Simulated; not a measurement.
# What PBE and CCSD(T) cost for CH6OSe

CH6OSe (SMILES CO.[SeH2]) has 9 atoms, and is taken here as neutral and with spin multiplicity 1. A run at the CCSD(T)/def2-TZVPPD level (236 basis functions) finished in 36 s, on 4 threads of an AMD EPYC 9R45 (Zen 5).

Neighbour distances: C–O 1.41 Å, Se–H 1.47 Å, O–H 0.96 Å, C–H 1.09 to 1.10 Å. No bond of normal length joins CH4O and H2Se, which come within 2.11 Å. Single points, computed with an electronic-structure code. Each one ran with 4 threads of an AMD EPYC 9R45 (Zen 5).

| Method | Basis | Energy (hartree) | Correlation energy (hartree) | Wall time | Notes |
| --- | --- | --- | --- | --- | --- |
| BLYP-D4 | def2-TZVPPD (236 functions) | −2518.53075 | – | 0.80 s |  |
| PBE-D4 | def2-TZVPPD (236 functions) | −2518.02650 | – | 0.75 s |  |
| B97M-V | def2-TZVPPD (236 functions) | −2518.06359 | – | 2.6 s |  |
| r²SCAN-D4 | def2-TZVPPD (236 functions) | −2518.44911 | – | 1.1 s |  |
| HF | STO-3G (34 functions) | −2488.24120 | – | 0.10 s |  |
| B3LYP-D4 | def2-TZVPPD (236 functions) | −2518.57963 | – | 1.1 s |  |
| HSE06-D4 | def2-TZVPPD (236 functions) | −2518.10830 | – | 1.1 s |  |
| ωB97M-V | def2-TZVPPD (236 functions) | −2518.32990 | – | 2.5 s |  |
| B2PLYP | def2-TZVPPD (236 functions) | −2518.05793 | – | 1.8 s | 11 frozen orbitals |
| MP2 | def2-QZVPPD (425 functions) | −2517.20895 | −1.05540 | 6.5 s | 11 frozen orbitals |
| CCSD(T) | def2-TZVPPD (236 functions) | −2516.88115 | −0.77989 | 36 s | 11 frozen orbitals |

With matching settings and hardware, ωB97M-V/def2-TZVPPD took about as long as B97M-V/def2-TZVPPD, B2PLYP/def2-TZVPPD about 0.68 times as long and CCSD(T)/def2-TZVPPD about 13 times as long. A ratio under one can come from fewer iterations or a quieter host. No ratio to B97M-V/def2-TZVPPD is drawn for MP2/def2-QZVPPD, since the runs differ in settings.

The CCSD(T)/def2-TZVPPD run was launched with `dft run in.yaml --threads 4 --pin off --events-out ev --progress --plain --max-ram 9574MiB`.

Each time is the wall time of a single run on a host shared with other jobs, which makes it rough. The program was a development build of December 2026, and later builds may differ in speed. Unless noted, its times include a search for a lower state from other starts. Results belong to these settings; their convergence is not shown here.
